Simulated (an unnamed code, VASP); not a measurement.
# What PBE cost for CsF

The system is a crystal of composition CsF.

Cell: 2 atoms, space group Fm-3m, edges of 4.251 Å, angles of 60°, 27.16 Å³ per atom. Single points, run with the unnamed code. Settings: no spin polarisation.

| Method | Basis | k mesh | Gap (eV) | Pressure (GPa) | Wall time | Hardware | Notes |
| --- | --- | --- | --- | --- | --- | --- | --- |
| PBE | PAW, 420 eV | 8×8×8 | 5.47 | 1.2 | 1.5 s | 2 threads, AMD EPYC 7R13 (Zen 3) | also forces, stress, bands on a path and fields on a grid |
| r²SCAN | PAW, 500 eV | 8×8×8 | 6.14 | 0.0 | 2.8 s | 2 threads, AMD EPYC 7R13 (Zen 3) | also forces, stress and bands on a path |
| HSE06 | PAW, 420 eV | 6×6×6 | 7.26 | 0.7 | 78 s | 1 × NVIDIA H100 + 2 threads, AMD EPYC 7R13 (Zen 3) | also forces, stress, bands on a path and fields on a grid |
| PBE0 | PAW, 420 eV | 6×6×6 | 8.01 | 0.6 | 86 s | 1 × NVIDIA H100 + 2 threads, AMD EPYC 7R13 (Zen 3) | also forces, stress, bands on a path and fields on a grid |
| G₀W₀@HSE06 | PAW, 420 eV | 4×4×4 | 8.88 | – | 30 s | 1 × NVIDIA H100 + 1 thread, AMD EPYC 7R13 (Zen 3) | 204 empty bands; screening to 140 eV; contour deformation |
| G₀W₀@LDA | PAW, 420 eV | 4×4×4 | 8.14 | – | 18 s | 1 × NVIDIA H100 + 1 thread, AMD EPYC 7R13 (Zen 3) | 204 empty bands; screening to 140 eV; contour deformation |
| G₀W₀@PBE | PAW, 420 eV | 4×4×4 | 8.22 | – | 28 s | 1 × NVIDIA H100 + 1 thread, AMD EPYC 7R13 (Zen 3) | 375 empty bands; screening to 210 eV; contour deformation |

No ratio to PBE is drawn for the higher levels, since the runs differ in hardware or settings. The 8.88 eV of G₀W₀@HSE06 is a quasiparticle gap; its starting point has 7.26 eV. A busy host probably lengthened the runs of G₀W₀@LDA and G₀W₀@PBE.

Another cell: 2 atoms, space group Fm-3m, edges of 4.248 Å, angles of 60°, 27.11 Å³ per atom. Single points, run with VASP 6.6.1. Settings: plane waves to 500 eV with PAW (Cs_sv_GW, F_GW); no spin polarisation.

| Method | k mesh | Gap (eV) | Lowest direct exciton (eV) | Notes |
| --- | --- | --- | --- | --- |
| PBE | 5×5×5 | 5.52 | – | also fields on a grid |
| evGW@PBEsol | 5×5×5 | 9.92 | – | 356 bands; screening to 200 eV; 4 iterations; PRECFOCK = Fast |
| evGW₀@PBE | 4×4×4 | 8.88 | – | 524 bands; screening to 200 eV; 4 iterations; PRECFOCK = Fast |
| G₀W₀+BSE@PBE | 4×4×4 | 8.11 | 7.18 | 190 bands; screening to 100 eV; BSE over 4 filled and 6 empty bands; PRECFOCK = Fast in GW |

The 9.92 eV of evGW@PBEsol is a quasiparticle gap; its starting point has 5.35 eV. The exciton of G₀W₀+BSE@PBE is to be compared with that run's direct quasiparticle gap of 8.53 eV.

Starting cell: 2 atoms, space group Fm-3m, edges of 4.251 Å, angles of 60°, 27.16 Å³ per atom. Relaxation of cell and atoms, run with VASP 6.6.1. Settings: plane waves to 600 eV with PAW (Cs_sv, F); a 4×4×4 k mesh; no spin polarisation. HSE06 result: relaxed volume 27.82 Å³/atom, gap 7.15 eV.

HSE06 includes a first relaxation with PBE.

Starting cell: 2 atoms, space group Fm-3m, edges of 4.324 Å, angles of 60°, 28.58 Å³ per atom. Relaxations of cell and atoms, computed with the unnamed code. Settings: a 6×6×6 k mesh; no spin polarisation. Each run used 2 threads of an AMD EPYC 7R13 (Zen 3).

| Method | Basis | Relaxed volume (Å³/atom) | Gap (eV) | Wall time |
| --- | --- | --- | --- | --- |
| LDA | PAW, 420 eV | 24.53 | 5.40 | 4.0 s |
| r²SCAN | PAW, 500 eV | 27.16 | 6.14 | 5.8 s |

No ratio is drawn from the two times, since the runs differ in settings.

Each step of the G₀W₀+BSE@PBE run was launched with `mpirun -np 1 vasp_std > vasp.out`.

Each time is the wall time of a single run on a shared host, where other jobs can slow it. Other jobs may have used the GPU too. The unnamed code was a development build of December 2026, and later builds may differ in speed. Gaps are read on the k mesh, which can miss the band edges. Results belong to these settings; their convergence is not shown here.
